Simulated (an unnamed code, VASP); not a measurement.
# What PBEsol and HSE06 cost for Ca12HO12

The system is a supercell of composition Ca12HO12 with a charge of −1 per cell.

Cell: 25 atoms, edges of 6.742, 6.742 and 10.114 Å, angles of 60°, 13.00 Å³ per atom. Single points with forces, populations and analysis of states, run with the unnamed code. Settings: a 1×1×1 shifted k mesh; no spin polarisation; symmetry off.

| Method | Basis | Gap (eV) | Largest force (eV/Å) | Hardware |
| --- | --- | --- | --- | --- |
| r²SCAN | PAW, 500 eV | 3.18 | 0.100 | 5 threads, AMD EPYC 7R13 (Zen 3) |
| HSE06 | PAW, 420 eV | 4.10 | 0.124 | 1 × NVIDIA H100 + 5 threads, AMD EPYC 7R13 (Zen 3) |

The cell is the same as above. Single points with forces and stress, run with VASP 6.6.1. Settings: plane waves to 520 eV with PAW (Ca_sv, H, O); a 1×1×1 shifted k mesh; no spin polarisation; symmetry off. Each run used 1 MPI rank on an Intel Xeon 6975P-C (Granite Rapids).

| Method | Largest force (eV/Å) | Wall time | Notes |
| --- | --- | --- | --- |
| PBEsol | 0.042 | 85 s |  |
| HSE06 | 0.111 | 5.3 min | PRECFOCK = Fast |

On like hardware and at like settings, HSE06 took about 3.7 times as long as PBEsol. The time of HSE06 includes a first step with PBE, which took 76 s.

The HSE06 (unnamed code) run was launched with `dft run in.yaml --threads 5 --pin off --max-ram 61750MiB --runs-dir r --events-out ev --progress --plain --backend cuda --devices 0, --max-vram 37GiB`.

Times are wall-clock times, each measured once on a shared host, where other jobs can slow it. Other jobs may have used the GPU too. The unnamed code was a development build of December 2026. Gaps lie between the cell's highest filled and lowest empty level on the k mesh. The 1×1×1 mesh is coarse, and a denser one would cost more. The results hold for the settings shown, and need not be converged.
